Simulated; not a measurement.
The cost of calculations on SiNH5F2

SiNH5F2 has 9 atoms, and is taken here as neutral and with spin multiplicity 1. A geometry optimisation at the B3LYP/def2-SVP level (85 basis functions) took 11 s, on 2 threads of an Arm Neoverse V1. Every run below took under a minute.

Neighbour distances at the start: Si–F 1.61 to 1.62 Å, Si–H 1.47 to 1.48 Å, N–H 1.02 to 1.03 Å. No bond of normal length joins SiH2F2 and NH3, which come within 2.12 Å. Geometry optimisation, run with an electronic-structure code. Settings: def2-SVP (85 functions). B3LYP took 11 s on 2 threads of an Arm Neoverse V1. Result: energy −546.77484 hartree, dipole 2.96 D.

Neighbour distances at the start: Si–F 1.60 Å, Si–H 1.47 to 1.48 Å, N–H 1.02 to 1.03 Å. No bond of normal length joins SiH2F2 and NH3, which come within 1.87 Å. Geometry optimisation, run with an electronic-structure code. Settings: 6-31G* (74 functions). r²SCAN-D4 took 21 s on 2 threads of an Arm Neoverse V1. Result: energy −546.87407 hartree, dipole 1.61 D.

The B3LYP/def2-SVP run was launched with:
    dft run input.yaml --threads 2 --pin off --max-ram 3072MiB --backend cpu --events-out ev --progress --plain --runs-dir out

Each time is the wall time of a single run on a host shared with other jobs, which makes it rough. The times of the program are those of a development build of December 2026. Unless noted, its times include a search for a lower state from other starts. The results hold for the settings shown, and need not be converged.
